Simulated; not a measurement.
# Timings for CH2AlNO: LDA, CCSD(T) and more

CH2AlNO (SMILES N#[C][AlH][OH]) has 6 atoms, and is taken here as neutral and with spin multiplicity 1. A run at the CCSD(T)/def2-TZVPP level (163 basis functions) needed 34 s, on 2 threads of an Intel Xeon at 2.5 GHz. Every run below took under a minute.

Neighbour distances include: Al–O 1.68 Å, Al–C 1.93 Å, C–N 1.15 Å, Al–H 1.57 Å. Single points, run with an electronic-structure code. Each one ran with 2 threads of an Intel Xeon at 2.5 GHz.

| Method | Basis | Energy (hartree) | Correlation energy (hartree) | HOMO–LUMO gap (eV) | Dipole (D) | Wall time | Notes |
| --- | --- | --- | --- | --- | --- | --- | --- |
| LDA | def2-TZVPP (163 functions) | −409.44239 | – | 5.17 | – | 2.0 s |  |
| revPBE-D4 | def2-TZVPP (163 functions) | −411.74744 | – | 5.38 | – | 2.8 s |  |
| B97M-V | def2-TZVPP (163 functions) | −411.75577 | – | 5.90 | – | 7.5 s |  |
| r²SCAN-D4 | def2-TZVPP (163 functions) | −411.72550 | – | 5.95 | 4.50 | 6.0 s | also forces |
| HSE06-D4 | def2-TZVPP (163 functions) | −411.51982 | – | 6.86 | – | 4.4 s |  |
| PBE0-D4 | def2-TZVPP (163 functions) | −411.53416 | – | 7.64 | – | 3.7 s |  |
| r²SCANh-D4 | def2-TZVPP (163 functions) | −411.71204 | – | 6.80 | – | 5.5 s |  |
| PBE-QIDH | def2-TZVPP (163 functions) | −411.42202 | – | – | – | 7.5 s | 8 frozen orbitals |
| MP2 | def2-QZVPP (301 functions) | −411.12033 | −0.69630 | – | – | 21 s | 8 frozen orbitals |
| RPA@PBE | def2-TZVPP (163 functions) | −411.38217 | −1.01537 | – | – | 8.5 s | 8 frozen orbitals |
| CCSD(T) | def2-TZVPP (163 functions) | −411.09792 | −0.68848 | – | – | 34 s | 8 frozen orbitals |

On like hardware and at like settings, PBE-QIDH/def2-TZVPP took about 3.7 times as long as LDA/def2-TZVPP, RPA@PBE/def2-TZVPP about 4.2 times and CCSD(T)/def2-TZVPP about 17 times. No ratio to LDA/def2-TZVPP is drawn for r²SCAN-D4/def2-TZVPP or MP2/def2-QZVPP, since the runs differ in settings.

The CCSD(T)/def2-TZVPP run was launched with `dft run in.yaml --threads 2 --pin off --events-out ev --progress --plain --max-ram 4352MiB`.

Each time is the wall time of a single run on a shared host, where other jobs can slow it. The times of the program are those of a development build of December 2026. Unless noted, its times include a search for a lower state from other starts. The results hold for the settings shown, and need not be converged.
